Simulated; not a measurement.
Ta2O4 at 7 levels of theory: results, times and hardware

Ta2O4 has 6 atoms, and is taken here with a charge of +1 and with spin multiplicity 4, which need not be its ground state. A run at the CCSD(T)/def2-SVP level (120 basis functions) took 2.2 min, on 4 threads of an Arm Neoverse V2, building on an earlier run. Every run below took under five minutes.

Neighbour distances: Ta–Ta 2.90 Å, Ta–O 1.70 to 2.04 Å. Single points, run with an electronic-structure code. Settings: unrestricted; no search from other starts; core potential; started from an earlier run. Hardware for each run: 4 threads of an Arm Neoverse V2.

Method     Basis                      Energy (hartree)  Correlation energy (hartree)  Wall time  Notes
PBE-D4     def2-TZVP (204 functions)  −414.70112        –                             11 s
revPBE-D4  def2-TZVP (204 functions)  −414.98116        –                             11 s
r²SCAN-D4  def2-TZVP (204 functions)  −414.85452        –                             27 s
HSE06-D4   def2-TZVP (204 functions)  −414.56353        –                             17 s
PBE0-D4    def2-TZVP (204 functions)  −414.57744        –                             17 s
MP2        def2-TZVP (204 functions)  −413.80571        −1.53189                      8.5 s      4 frozen orbitals
CCSD(T)    def2-SVP (120 functions)   −413.09349        −1.24459                      2.2 min    4 frozen orbitals

No ratio to PBE-D4/def2-TZVP is drawn for the higher levels, because of different settings or a start from an earlier run.

The CCSD(T)/def2-SVP run was launched with:
    dft run in.yaml --threads 4 --pin off --events-out ev --progress --plain --max-ram 4787MiB

Times are wall-clock times, each measured once on a shared host, where other jobs can slow it. The program was a development build of December 2026, and later builds may differ in speed. The results hold for the settings shown, and need not be converged.
